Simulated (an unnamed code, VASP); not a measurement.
What r²SCAN cost for RbTe

The system is a crystal of composition RbTe. A relaxation of cell and atoms at the r²SCAN+rVV10 level (4 atoms, 6×6×4 k mesh) took 63 s in the unnamed code, on 2 threads of an Arm Neoverse V2.

Starting cell: 4 atoms, space group P6_3/mmc, edges of 6.246, 6.246 and 7.104 Å, angles of 90°, 90° and 120°, 60.00 Å³ per atom. Relaxation of cell and atoms, computed with the unnamed code. Settings: plane waves to 500 eV with PAW; a 6×6×4 k mesh; no spin polarisation. r²SCAN+rVV10 took 63 s on 2 threads of an Arm Neoverse V2. Result: relaxed volume 61.05 Å³/atom, no gap.

The cell is the same as at the start above. Single point with forces, stress and fields on a grid, computed with VASP 6.6.1. Settings: plane waves to 500 eV with PAW (Rb_sv, Te); a 6×6×4 k mesh; no spin polarisation; PBEsol with 1 MPI rank on an Intel Xeon Platinum 8488C (Sapphire Rapids). Result: no gap, pressure 0.0 GPa.

The r²SCAN+rVV10 run was launched with:
    dft run input.yaml --threads 2 --pin off --max-ram 2211MiB --backend cpu --events-out ev --progress --plain --runs-dir out

Times are wall-clock times, each measured once on a host shared with other jobs, which makes it rough. The times of the unnamed code are those of a development build of December 2026. Results belong to these settings; their convergence is not shown here.
